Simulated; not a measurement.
# CH6AlGaSn at 2 levels of theory: results, times and hardware

CH6AlGaSn has 10 atoms, and is taken here as neutral and with spin multiplicity 1. A run at the r²SCAN-D4/def2-SVP level (120 basis functions) took 3.6 s, on 2 threads of an Arm Neoverse V1.

Neighbour distances include: Ga–Sn 3.04 Å, Al–Sn 2.70 Å, Sn–C 2.50 Å, Al–C 2.17 Å. Single points, run with an electronic-structure code. Hardware for each run: 2 threads of an Arm Neoverse V1.

| Method | Basis | Energy (hartree) | Wall time | Notes |
| --- | --- | --- | --- | --- |
| r²SCAN-D4 | def2-SVP (120 functions) | −2422.91830 | 3.6 s | no search from other starts; core potential |
| HF | STO-3G (65 functions) | −8143.90577 | 5.1 s |  |

No ratio is drawn from the two times, since the runs differ in settings.

The r²SCAN-D4/def2-SVP run was launched with `dft run input.yaml --threads 2 --pin off --max-ram 4350MiB --events-out events.jsonl --progress --plain --runs-dir runs`.

Each time is the wall time of a single run on a shared host, where other jobs can slow it. The program was a development build of December 2026, and later builds may differ in speed. Unless noted, its times include a search for a lower state from other starts. Results belong to these settings; their convergence is not shown here.
